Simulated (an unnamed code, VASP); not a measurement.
How long does r²SCAN take for CaMgF4?

The system is a crystal of composition CaMgF4. A relaxation of cell and atoms at the r²SCAN+rVV10 level (6 atoms, 6×6×8 k mesh) finished in 46 min in VASP, with 1 MPI rank on an AMD EPYC 9R14 (Zen 4).

Starting cell: 6 atoms, space group Cmmm, edges of 4.923, 4.923 and 3.290 Å, angles of 90°, 90° and 91.1°, 13.28 Å³ per atom. Relaxation of cell and atoms, computed with VASP 6.6.1. Settings: plane waves to 660 eV with PAW (Ca_sv, F, Mg); a 6×6×8 k mesh; no spin polarisation. r²SCAN+rVV10 took 46 min with 1 MPI rank on an AMD EPYC 9R14 (Zen 4). Result: relaxed volume 13.10 Å³/atom, gap 7.64 eV.

The time of r²SCAN+rVV10 includes a first relaxation with PBE, which took 5.7 min.

Starting cell: 6 atoms, space group P1, edges of 4.904, 4.933 and 3.280 Å, angles of 90°, 89.6° and 90.7°, 13.22 Å³ per atom. Relaxation of cell and atoms, run with the unnamed code. Settings: plane waves to 420 eV with PAW; a 4×4×6 k mesh; no spin polarisation; PBEsol. Result: relaxed volume 13.28 Å³/atom, gap 6.75 eV.

Each step of the r²SCAN+rVV10 run was launched with:
    mpirun -np 1 vasp_std > vasp.out

Times are wall-clock times, each measured once on a host shared with other jobs, which makes it rough. Gaps are read on the k mesh, which can miss the band edges. The results hold for the settings shown, and need not be converged.
